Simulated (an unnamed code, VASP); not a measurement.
# Ga4P3N: results and run times by method

The system is a periodic cell of composition Ga4P3N. A run at the HSE06 level (64 atoms, 1×1×1 shifted k mesh) needed 31 s in the unnamed code, on one NVIDIA GB300 GPU and 8 threads of an Arm Neoverse V2.

Cell: 64 atoms, space group P1, edges of 10.400 Å, angles of 90°, 17.57 Å³ per atom. Single point with forces, populations and analysis of states, run with the unnamed code. Settings: plane waves to 420 eV with PAW; a 1×1×1 shifted k mesh; no spin polarisation; symmetry off. HSE06 took 31 s on one NVIDIA GB300 GPU and 8 threads of an Arm Neoverse V2. Result: gap 1.96 eV, largest force 0.077 eV/Å.

The cell is the same as above. Single point with forces, stress and fields on a grid, run with VASP 6.6.1. Settings: plane waves to 520 eV with PAW (Ga_d, N, P); a 1×1×1 shifted k mesh; no spin polarisation; symmetry off. PBEsol result: gap 1.08 eV, pressure −0.1 GPa, largest force 0.066 eV/Å.

The HSE06 run was launched with `dft run in.yaml --threads 8 --pin off --max-ram 118750MiB --runs-dir r --events-out ev --progress --plain --backend cuda --devices 0,`.

Each time is the wall time of a single run on a shared host, where other jobs can slow it. Other jobs may have used the GPU too. The times of the unnamed code are those of a development build of December 2026. Gaps are read on the k mesh, which can miss the band edges. Results belong to these settings; their convergence is not shown here.
